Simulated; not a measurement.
# How long does CCSD(T) take for CH2OSi2?

CH2OSi2 (SMILES C1=[Si]2O[SiH]12) has 6 atoms, and is taken here as neutral and with spin multiplicity 1. A run at the CCSD(T)/def2-TZVP level (148 basis functions) took 12 s, on 1 thread of an Intel Xeon 6975P-C (Granite Rapids). Every run below took under a minute.

Neighbour distances include: Si–Si 2.44 Å, Si–O 1.65 to 1.82 Å, Si–C 1.72 to 1.86 Å, Si–H 1.49 Å. Single points, computed with an electronic-structure code. Each run used 1 thread of an Intel Xeon 6975P-C (Granite Rapids).

| Method | Basis | Energy (hartree) | Correlation energy (hartree) | HOMO–LUMO gap (eV) | Dipole (D) | Wall time | Notes |
| --- | --- | --- | --- | --- | --- | --- | --- |
| PBE0 | def2-TZVPD (181 functions) | −693.19320 | – | 4.30 | 2.49 | 4.2 s | also forces |
| CCSD(T) | def2-TZVP (148 functions) | −692.45025 | −0.64684 | – | – | 12 s | 12 frozen orbitals |

No cost ratio is given, since the runs differ in settings.

The CCSD(T)/def2-TZVP run was launched with `dft run input.yaml --threads 1 --pin off --max-ram 2610MiB --events-out events.jsonl --progress --plain --runs-dir runs`.

Each time is the wall time of a single run on a host shared with other jobs, which makes it rough. The program was a development build of December 2026, and later builds may differ in speed. Unless noted, its times include a search for a lower state from other starts. The results hold for the settings shown, and need not be converged.
